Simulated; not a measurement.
# What PBE and HSE06 cost for AlB63N64

The system is a supercell of composition AlB63N64 with a charge of +1 per cell. A run at the HSE06 level (128 atoms, 1×1×1 shifted k mesh) finished in 54 s, on one NVIDIA H100 GPU and 4 threads of an AMD EPYC 7R13 (Zen 3), building on an earlier run.

Cell: 128 atoms, edges of 9.953, 9.953 and 12.991 Å, angles of 90°, 90° and 120°, 8.71 Å³ per atom. Single points with forces, computed with an electronic-structure code. Settings: spin-polarised; total moment held. Each one ran with one NVIDIA H100 GPU and 4 threads of an AMD EPYC 7R13 (Zen 3).
- PBE (plane waves to 420 eV with PAW (an earlier set); 2×2×2 shifted mesh; started from an earlier run; also populations, field gradients and analysis of states): 24 s; no gap, largest force 0.114 eV/Å, net moment 1.00 μB
- r²SCAN (plane waves to 500 eV with PAW (an earlier set); 1×1×1 shifted mesh): 6.0 s; gap 0.14 eV, largest force 0.172 eV/Å, net moment 1.00 μB
- HSE06 (plane waves to 420 eV with PAW (an earlier set); 1×1×1 shifted mesh; started from an earlier run; also populations, field gradients and analysis of states): 54 s; gap 0.36 eV, largest force 0.159 eV/Å, net moment 1.00 μB

No ratio to PBE is drawn for r²SCAN or HSE06, since the runs differ in settings. At one k point in this cell, the results of HSE06 may be off.

Times are wall-clock times, each measured once on a shared host, where other jobs can slow it. Other jobs may have used the GPU too. The times of the program are those of a development build of December 2026. With spin, its times can include a search for a lower state. Gaps lie between the cell's highest filled and lowest empty level on the k mesh. The 1×1×1 mesh is coarse, and a denser one would cost more. Results belong to these settings; their convergence is not shown here.
